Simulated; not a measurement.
# What PBE and CCSDT(Q) cost for GeP2

GeP2 has 3 atoms, and is taken here with a charge of +1 and with spin multiplicity 2. A run at the CCSDT(Q)/cc-pVTZ level (111 basis functions) finished in 60 s, on one NVIDIA H100 GPU and 2 threads of an AMD EPYC 7R13 (Zen 3).

Neighbour distances: Ge–P 2.18 Å, P–P 1.95 Å. Single points, computed with an electronic-structure code. Settings: cc-pVTZ (111 functions).

| Method | Energy (hartree) | Correlation energy (hartree) | Wall time | Hardware | Notes |
| --- | --- | --- | --- | --- | --- |
| PBE | −2758.82081 | – | 6.0 s | 1 × NVIDIA H100 + 2 threads, AMD EPYC 7R13 (Zen 3) | unrestricted |
| B97M-V | −2758.87334 | – | 6.5 s | 1 × NVIDIA H100 + 2 threads, AMD EPYC 7R13 (Zen 3) | unrestricted |
| r²SCAN | −2759.37338 | – | 8.0 s | 1 × NVIDIA H100 + 2 threads, AMD EPYC 7R13 (Zen 3) | unrestricted; also forces |
| HF | −2756.61001 | – | 22 s | 1 thread, AMD EPYC 7R13 (Zen 3) | unrestricted |
| B3LYP | −2759.51818 | – | 5.5 s | 1 × NVIDIA H100 + 2 threads, AMD EPYC 7R13 (Zen 3) | unrestricted |
| PBE0 | −2758.91372 | – | 6.5 s | 1 × NVIDIA H100 + 2 threads, AMD EPYC 7R13 (Zen 3) | unrestricted; also forces |
| ωB97M-V | −2759.28210 | – | 7.5 s | 1 × NVIDIA H100 + 2 threads, AMD EPYC 7R13 (Zen 3) | unrestricted; also forces |
| B2PLYP | −2758.78236 | – | 4.6 s | 1 × NVIDIA H100 + 2 threads, AMD EPYC 7R13 (Zen 3) | 24 frozen orbitals; unrestricted |
| RPA@PBE | −2757.14802 | −0.60573 | 8.0 s | 1 × NVIDIA H100 + 2 threads, AMD EPYC 7R13 (Zen 3) | 24 frozen orbitals; unrestricted |
| CCSD(T) | −2756.98717 | −0.40633 | 12 s | 1 × NVIDIA H100 + 2 threads, AMD EPYC 7R13 (Zen 3) | 24 frozen orbitals; restricted open-shell; also forces |
| CCSDT(Q) | −2756.99252 | −0.39469 | 60 s | 1 × NVIDIA H100 + 2 threads, AMD EPYC 7R13 (Zen 3) | 24 frozen orbitals; unrestricted |

No ratio to PBE is drawn for the higher levels, because of different settings or searches for a lower state. Some correlated runs don't start from the lowest Hartree–Fock determinant. ⟨S²⟩ of the unrestricted determinant reaches 1.60, against 0.75 for a pure spin state. The T1 diagnostic reaches 0.091, so coupled cluster is less dependable here than usual.

The CCSDT(Q) run was launched with `dft run in.yaml --threads 2 --pin off --events-out ev --progress --plain --max-ram 24576MiB --backend cuda --devices 0, --max-vram 18GiB`.

Each time is the wall time of a single run on a host shared with other jobs, which makes it rough. Other jobs may have used the GPU too. The program was a development build of December 2026, and later builds may differ in speed. Unless noted, its times include a search for a lower state from other starts. Results belong to these settings; their convergence is not shown here.
